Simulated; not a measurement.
The cost of calculations on C2H2BS

C2H2BS (SMILES [CH2]B=C=S) has 6 atoms, and is taken here as neutral and with spin multiplicity 2. A run at the CCSD(T)/def2-TZVPP level (163 basis functions) finished in 1.8 min, on 2 threads of an Arm Neoverse V1. Every run below took under five minutes.

Neighbour distances: C–S 1.54 Å, B–C 1.41 Å, C–H 1.09 Å. Single points, computed with an electronic-structure code. Settings: def2-TZVPP (163 functions); unrestricted. Each run used 2 threads of an Arm Neoverse V1.

Method     Energy (hartree)  Correlation energy (hartree)  Wall time  Notes
PBE-D4     −500.11128        –                             4.6 s
r²SCAN-D4  −500.32787        –                             12 s
B3LYP-D4   −500.44751        –                             6.5 s
PBE0-D4    −500.14216        –                             7.5 s
ωB97M-V    −500.34103        –                             30 s
CCSD(T)    −499.68639        −0.60965                      1.8 min    8 frozen orbitals

No ratio to PBE-D4 is drawn for the higher levels, because of different settings or searches for a lower state. ⟨S²⟩ of the unrestricted determinant reaches 1.39, against 0.75 for a pure spin state. The T1 diagnostic reaches 0.054, so coupled cluster is less dependable here than usual.

The CCSD(T) run was launched with:
    dft run in.yaml --threads 2 --pin off --events-out ev --progress --plain --max-ram 4352MiB

Times are wall-clock times, each measured once on a shared host, where other jobs can slow it. The program was a development build of December 2026, and later builds may differ in speed. Unless noted, its times include a search for a lower state from other starts. Results belong to these settings; their convergence is not shown here.
